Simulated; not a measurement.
# How long does HSE06 take for TiSn8O16?

The system is a supercell of composition TiSn8O16 with a charge of +2 per cell. A run at the HSE06 level (25 atoms, 1×1×1 shifted k mesh) needed 22 s, on 8 threads of an Intel Xeon Platinum 8488C (Sapphire Rapids), building on an earlier run. Every run below took under a minute.

Cell: 25 atoms, edges of 6.827, 6.827 and 6.476 Å, angles of 90°, 12.07 Å³ per atom. Single points with forces, computed with an electronic-structure code. Settings: a 1×1×1 shifted k mesh; no spin polarisation. Hardware for each run: 8 threads of an Intel Xeon Platinum 8488C (Sapphire Rapids).
- PBE (plane waves to 550 eV with PAW (an earlier set)): 3.8 s; gap 0.69 eV, largest force 0.029 eV/Å
- r²SCAN (plane waves to 500 eV with PAW (an earlier set)): 4.6 s; gap 0.69 eV, largest force 0.164 eV/Å
- HSE06 (plane waves to 420 eV with PAW (an earlier set); started from an earlier run; also populations and analysis of states): 22 s; gap 1.36 eV, largest force 0.333 eV/Å

No ratio to PBE is drawn for r²SCAN or HSE06, since the runs differ in settings. At one k point in this cell, the results of HSE06 may be off.

The HSE06 run was launched with `dft run input.yaml --threads 8 --pin off --max-ram 18841MiB --backend cpu --events-out ev --progress --plain --runs-dir out`.

Times are wall-clock times, each measured once on a host shared with other jobs, which makes it rough. The times of the program are those of a development build of December 2026. Gaps lie between the cell's highest filled and lowest empty level on the k mesh. The 1×1×1 mesh is coarse, and a denser one would cost more. Results belong to these settings; their convergence is not shown here.
